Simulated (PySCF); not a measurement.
# Timings for C2H5BeN: CAM-B3LYP and PBE0

C2H5BeN has 9 atoms, and is taken here as neutral and with spin multiplicity 1. An NMR calculation at the PBE0/pcSseg-2 level (199 basis functions) finished in 22 s in PySCF, on 1 thread of an Arm Neoverse V1. Every run below took under a minute.

Neighbour distances include: C–N 1.14 Å, C–C 1.44 Å, Be–N 1.71 Å, C–H 1.09 Å. NMR calculation with field gradients, run with PySCF 2.14.0 (with in-house routines). Settings: pcSseg-2 (199 functions); density fitting. PBE0 took 22 s on 1 thread of an Arm Neoverse V1. Result: mean C shielding 115.0 ppm, mean H shielding 28.53 ppm, HOMO–LUMO gap 5.44 eV.

Another geometry was used too. Neighbour distances include: C–N 1.15 Å, C–C 1.45 Å, Be–N 1.74 Å, C–H 1.10 Å. TDDFT calculation with polarisability, run with PySCF 2.14.0 (with in-house routines). Settings: def2-SVPD (112 functions); density fitting. CAM-B3LYP (6 singlets and 2 triplets) took 8.7 s on 1 thread of an Arm Neoverse V1. Result: lowest singlet excitation 4.53 eV, HOMO–LUMO gap 7.90 eV.

Times are wall-clock times, each measured once on a host shared with other jobs, which makes it rough. The results hold for the settings shown, and need not be converged.
